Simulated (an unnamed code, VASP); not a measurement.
# How long does HSE06 take for Be16Se3S13?

The system is a periodic cell of composition Be16Se3S13. A run at the HSE06 level (64 atoms, 1×1×1 k mesh) finished in 3.7 min in VASP, on one NVIDIA H100 GPU and 1 MPI rank on an AMD EPYC 7R13 (Zen 3).

Cell: 64 atoms, space group P1, edges of 9.785 Å, angles of 90°, 14.64 Å³ per atom. Single point with forces, stress and fields on a grid, run with VASP 6.6.1. Settings: plane waves to 520 eV with PAW (Be, S, Se); a 1×1×1 k mesh; no spin polarisation. HSE06 (PRECFOCK = Fast) took 3.7 min on one NVIDIA H100 GPU and 1 MPI rank on an AMD EPYC 7R13 (Zen 3). Result: gap 3.74 eV, pressure 1.3 GPa, largest force 0.095 eV/Å.

The time of HSE06 includes a first step with PBE, which took 41 s. A busy host probably lengthened the run of HSE06.

Starting cell: 64 atoms, space group P1, edges of 9.787 Å, angles of 90°, 14.65 Å³ per atom. Relaxation of the atoms and part of the cell, computed with the unnamed code. Further output: populations. Settings: plane waves to 420 eV with PAW; a 1×1×1 shifted k mesh; no spin polarisation; symmetry off; PBEsol. Result: relaxed volume 14.64 Å³/atom, gap 3.45 eV.

Each step of the HSE06 run was launched with `mpirun -np 1 vasp_gam > vasp.out`.

Each time is the wall time of a single run on a host shared with other jobs, which makes it rough. Other jobs may have used the GPU too. The unnamed code was a development build of December 2026. Gaps are read on the k mesh, which can miss the band edges. Results belong to these settings; their convergence is not shown here.
